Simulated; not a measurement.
# What PBE and MP2 cost for Ge3F8

Ge3F8 has 11 atoms, and is taken here as neutral and with spin multiplicity 1. A run at the MP2/def2-SVP level (208 basis functions) finished in 6.0 s, on 4 threads of an Intel Xeon Platinum 8488C (Sapphire Rapids), building on an earlier run. Every run below took under a minute.

Neighbour distances: Ge–F 1.72 to 2.11 Å. No bond of normal length joins Ge2F4 and GeF4, which come within 2.33 Å. Single points, run with an electronic-structure code. Settings: no search from other starts. Hardware for each run: 4 threads of an Intel Xeon Platinum 8488C (Sapphire Rapids).

| Method | Basis | Energy (hartree) | Correlation energy (hartree) | HOMO–LUMO gap (eV) | Dipole (D) | Wall time | Notes |
| --- | --- | --- | --- | --- | --- | --- | --- |
| PBE-D4 | def2-TZVP (392 functions) | −7028.80477 | – | 4.35 | – | 5.5 s | started from an earlier run |
| r²SCAN-D4 | def2-TZVP (392 functions) | −7030.13153 | – | 4.91 | – | 8.5 s | started from an earlier run |
| HF | 6-31G (153 functions) | −7020.78926 | – | 12.64 | – | 2.1 s |  |
| B3LYP-D4 | def2-TZVPP (392 functions) | −7030.62779 | – | – | – | 10 s |  |
| PBE0-D4 | def2-TZVP (392 functions) | −7028.92936 | – | 6.53 | 2.31 | 28 s | started from an earlier run; also forces |
| r²SCANh-D4 | def2-TZVP (392 functions) | −7030.05606 | – | 5.70 | – | 18 s | started from an earlier run |
| B2PLYP | def2-TZVP (392 functions) | −7028.96784 | – | – | – | 23 s | 35 frozen orbitals; started from an earlier run |
| MP2 | def2-SVP (208 functions) | −7022.63331 | −2.14704 | – | – | 6.0 s | 35 frozen orbitals; started from an earlier run |

No ratio to PBE-D4/def2-TZVP is drawn for the higher levels, because of different settings or a start from an earlier run.

The MP2/def2-SVP run was launched with `dft run in.yaml --threads 4 --pin off --events-out ev --progress --plain --max-ram 6963MiB`.

Times are wall-clock times, each measured once on a shared host, where other jobs can slow it. The times of the program are those of a development build of December 2026. The results hold for the settings shown, and need not be converged.
